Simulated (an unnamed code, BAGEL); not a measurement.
Timings for BSiNH7: HF and PBE0

BSiNH7 has 10 atoms, and is taken here as neutral and with spin multiplicity 2. A run at the PBE0/def2-TZVPD level (180 basis functions) finished in 9.0 s in the unnamed code, on 2 threads of an Arm Neoverse N1. Every run below took under ten seconds.

Neighbour distances include: Si–N 1.69 Å, B–N 1.56 Å, Si–H 1.51 to 1.52 Å, N–H 1.01 Å. Single point, computed with the unnamed code. Settings: def2-TZVPD (180 functions); unrestricted. PBE0 took 9.0 s on 2 threads of an Arm Neoverse N1. Result: energy −373.05669 hartree.

Another geometry was used too. Neighbour distances include: Si–N 1.67 Å, B–N 1.57 Å, Si–H 1.48 to 1.50 Å, N–H 1.01 Å. Single point, run with BAGEL 1.2.2. Settings: def2-SVPD (120 functions); unrestricted; density fitting with qzvpp-jkfit. HF took 3.6 s on 1 thread of an Intel Xeon at 2.6 GHz (Ice Lake). Result: energy −371.93077 hartree, dipole 4.09 D.

The PBE0/def2-TZVPD run was launched with:
    dft run input.yaml --threads 2 --pin off --max-ram 4350MiB --events-out events.jsonl --progress --plain --runs-dir runs

Times are wall-clock times, each measured once on a shared host, where other jobs can slow it. The unnamed code was a development build of December 2026, and later builds may differ in speed. Unless noted, its times include a search for a lower state from other starts. The results hold for the settings shown, and need not be converged.
